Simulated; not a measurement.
How long does RPA@PBE take for Na11?

Na11 has 11 atoms, and is taken here with a charge of −1 and with spin multiplicity 1. A run at the RPA@PBE/def2-SVPD level (198 basis functions) took 18 s, on 4 threads of an Arm Neoverse V1, building on an earlier run.

Neighbour distances: Na–Na 3.42 to 4.07 Å. Single points, run with an electronic-structure code. Settings: no search from other starts. Hardware for each run: 4 threads of an Arm Neoverse V1.

Method   Basis                       Energy (hartree)  Correlation energy (hartree)  HOMO–LUMO gap (eV)  Wall time  Notes
PBE      def2-TZVPD (385 functions)  −1784.09536       –                             0.41                25 s       started from an earlier run; also forces
B97M-V   def2-TZVPD (385 functions)  −1784.92261       –                             0.36                83 s       started from an earlier run
r²SCAN   def2-TZVPD (385 functions)  −1784.99405       –                             0.46                48 s       started from an earlier run
HF       STO-3G (99 functions)       −1755.72437       –                             3.63                0.80 s
PBE0     def2-TZVPD (385 functions)  −1784.23804       –                             1.10                48 s       started from an earlier run
r²SCAN0  def2-TZVPD (385 functions)  −1784.91452       –                             1.10                57 s       started from an earlier run
MP2      def2-SVPD (198 functions)   −1780.00266       −0.21529                      –                   10 s       11 frozen orbitals; started from an earlier run
RPA@PBE  def2-SVPD (198 functions)   −1780.19040       −0.44140                      –                   18 s       11 frozen orbitals; started from an earlier run

No ratio to PBE/def2-TZVPD is drawn for the higher levels, since the runs differ in settings. The highest filled level lies above zero in at least one run, where the extra charge is then held only by the finite basis.

The RPA@PBE/def2-SVPD run was launched with:
    dft run in.yaml --threads 4 --pin off --events-out ev --progress --plain --max-ram 4787MiB

Each time is the wall time of a single run on a shared host, where other jobs can slow it. The program was a development build of December 2026, and later builds may differ in speed. The results hold for the settings shown, and need not be converged.
